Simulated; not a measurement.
# How long does MP2 take for Ti2H6O7?

Ti2H6O7 has 15 atoms, and is taken here as neutral and with spin multiplicity 1. A run at the MP2/def2-TZVP level (343 basis functions) needed 18 s, on 4 threads of an Arm Neoverse V1, building on an earlier run. Every run below took under a minute.

Neighbour distances include: Ti–Ti 3.65 Å, Ti–O 1.77 to 2.74 Å, O–O 1.46 to 1.47 Å, Ti–H 1.71 Å. Single points, run with an electronic-structure code. Settings: def2-TZVP (343 functions); no search from other starts; started from an earlier run. Hardware for each run: 4 threads of an Arm Neoverse V1.
- PBE-D4 (also forces): 9.0 s; energy −2228.53446 hartree, HOMO–LUMO gap 2.93 eV, dipole 3.11 D
- revPBE-D4: 7.5 s; energy −2229.16820 hartree, HOMO–LUMO gap 2.99 eV
- r²SCAN-D4: 15 s; energy −2229.18301 hartree, HOMO–LUMO gap 3.37 eV
- PBE0-D4: 20 s; energy −2228.49337 hartree, HOMO–LUMO gap 5.48 eV
- ωB97M-V: 42 s; energy −2229.17331 hartree, HOMO–LUMO gap 10.12 eV
- MP2 (17 frozen orbitals): 18 s; energy −2227.07887 hartree, correlation energy −2.47894 hartree

No ratio to PBE-D4 is drawn for the higher levels, since the runs differ in settings.

The MP2 run was launched with `dft run in.yaml --threads 4 --pin off --events-out ev --progress --plain --max-ram 4787MiB`.

Times are wall-clock times, each measured once on a host shared with other jobs, which makes it rough. The program was a development build of December 2026, and later builds may differ in speed. The results hold for the settings shown, and need not be converged.
